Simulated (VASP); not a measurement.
How long does HSE06 take for Mg9Cd7O16?

The system is a periodic cell of composition Mg9Cd7O16. A run at the HSE06 level (64 atoms, 1×1×1 k mesh) finished in 7.7 min in VASP, on one NVIDIA H100 GPU and 4 MPI ranks on an AMD EPYC 7R13 (Zen 3).

Cell: 64 atoms, space group P1, edges of 8.923 Å, angles of 90°, 11.10 Å³ per atom. Single points with forces and stress, computed with VASP 6.6.1. Settings: no spin polarisation.

Method  Basis                    k mesh         Gap (eV)  Pressure (GPa)  Largest force (eV/Å)  Wall time  Hardware                                              Notes
PBEsol  PAW (Cd, Mg, O), 600 eV  1×1×1 shifted  2.00      0.5             0.134                 22 min     1 MPI rank, Intel Xeon Platinum 8375C (Ice Lake)      symmetry off
HSE06   PAW (Cd, Mg, O), 520 eV  1×1×1          2.13      0.5             0.148                 7.7 min    1 × NVIDIA H100 + 4 MPI ranks, AMD EPYC 7R13 (Zen 3)  PRECFOCK = Fast

No ratio is drawn from the two times, since the runs differ in hardware and settings. The time of HSE06 includes a first step with PBE, which took 1.9 min. A busy host probably lengthened the run of HSE06.

Each step of the HSE06 run was launched with:
    mpirun -np 4 vasp_gam > vasp.out

Times are wall-clock times, each measured once on a host shared with other jobs, which makes it rough. Other jobs may have used the GPU too. Gaps are read on the k mesh, which can miss the band edges. The 1×1×1 mesh is coarse, and a denser one would cost more. The results hold for the settings shown, and need not be converged.
